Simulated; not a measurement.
# What r²SCAN and CCSD(T) cost for C5H3F

C5H3F (SMILES C#CC(F)C#C) has 9 atoms, and is taken here as neutral and with spin multiplicity 1. A run at the CCSD(T)/def2-SVP level (99 basis functions) needed 18 s, on 2 threads of an Intel Xeon at 2.5 GHz (Skylake/Cascade Lake). Every run below took under a minute.

Neighbour distances: C–F 1.39 Å, C–C 1.21 to 1.46 Å, C–H 1.07 to 1.11 Å. Single points, computed with an electronic-structure code. Each run used 2 threads of an Intel Xeon at 2.5 GHz (Skylake/Cascade Lake).
- MP2 (def2-TZVPP, 228 functions; 6 frozen orbitals): 14 s; energy −291.49183 hartree, correlation energy −1.00878 hartree
- CCSD(T) (def2-SVP, 99 functions; 6 frozen orbitals): 18 s; energy −291.01921 hartree, correlation energy −0.87694 hartree

No ratio is drawn from the two times, since the runs differ in settings.

Another geometry was used too. Neighbour distances: C–F 1.39 Å, C–C 1.20 to 1.46 Å, C–H 1.05 to 1.10 Å. Single point, run with an electronic-structure code. Settings: def2-SVP (99 functions); no search from other starts. r²SCAN-D4 took 3.6 s on 2 threads of an Intel Xeon at 2.5 GHz (Skylake/Cascade Lake). Result: energy −291.62341 hartree, HOMO–LUMO gap 5.97 eV.

The CCSD(T)/def2-SVP run was launched with `dft run input.yaml --threads 2 --pin off --max-ram 5220MiB --events-out events.jsonl --progress --plain --runs-dir runs`.

Times are wall-clock times, each measured once on a host shared with other jobs, which makes it rough. The times of the program are those of a development build of December 2026. Unless noted, its times include a search for a lower state from other starts. The results hold for the settings shown, and need not be converged.
